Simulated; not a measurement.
# How long does HSE06 take for Mg2Ga30As32?

The system is a supercell of composition Mg2Ga30As32. A run at the HSE06 level (64 atoms, 1×1×1 shifted k mesh) needed 2.5 min, on one NVIDIA H100 GPU and 4 threads of an AMD EPYC 7R13 (Zen 3).

Cell: 64 atoms, edges of 11.320 Å, angles of 90°, 22.67 Å³ per atom. Single point with forces, populations and analysis of states, computed with an electronic-structure code. Settings: plane waves to 420 eV with PAW; a 1×1×1 shifted k mesh; spin-polarised; symmetry off. HSE06 took 2.5 min on one NVIDIA H100 GPU and 4 threads of an AMD EPYC 7R13 (Zen 3). Result: largest force 0.030 eV/Å.

At one k point in this cell, the results of HSE06 may be off.

Starting cell: 64 atoms, edges of 11.320 Å, angles of 90°, 22.67 Å³ per atom. Its atoms' positions may differ from those above. Relaxation of the atoms, run with an electronic-structure code. Further output: populations. Settings: plane waves to 420 eV with PAW; a 1×1×1 shifted k mesh; no spin polarisation; symmetry off. PBEsol took 5.9 s on one NVIDIA GB200 GPU and 8 threads of an Arm Neoverse V2. Result: no gap.

The HSE06 run was launched with `dft run in.yaml --threads 4 --pin off --max-ram 42750MiB --runs-dir r --events-out ev --progress --plain --backend cuda --devices 0, --max-vram 37GiB`.

Times are wall-clock times, each measured once on a shared host, where other jobs can slow it. Other jobs may have used the GPU too. The times of the program are those of a development build of December 2026. With spin, its times can include a search for a lower state. The 1×1×1 mesh is coarse, and a denser one would cost more. The results hold for the settings shown, and need not be converged.
